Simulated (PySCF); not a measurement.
# Timings for ErN3O6: BP86, CAM-B3LYP and more

ErN3O6 has 10 atoms, and is taken here as neutral and with spin multiplicity 1. A run at the CAM-B3LYP level (159 basis functions) needed 10 s in PySCF, on 4 threads of an Arm Neoverse V2, building on an earlier run. Every run below took under a minute.

Neighbour distances: Er–O 2.33 Å, Er–N 2.78 Å, N–O 1.26 Å. Single points with forces, computed with PySCF 2.14.0. Settings: Er lcecp-1-SVP with ECP57, O def2-SVP, N def2-SVP (159 functions); density fitting; 11 f electrons in the core, outside the multiplicity; started from an earlier run. Hardware for each run: 4 threads of an Arm Neoverse V2.
- BP86: 6.7 s; energy −653.44534 hartree, HOMO–LUMO gap 2.73 eV
- r²SCAN: 9.9 s; energy −653.06596 hartree, HOMO–LUMO gap 3.14 eV
- HF: 4.5 s; energy −649.75771 hartree, HOMO–LUMO gap 14.27 eV
- CAM-B3LYP: 10 s; energy −653.10441 hartree, HOMO–LUMO gap 8.16 eV

No ratio to BP86 is drawn for r²SCAN or CAM-B3LYP, because of a start from an earlier run.

The CAM-B3LYP run was launched with `OMP_NUM_THREADS=4 python run.py`.

Each time is the wall time of a single run on a host shared with other jobs, which makes it rough. The results hold for the settings shown, and need not be converged.
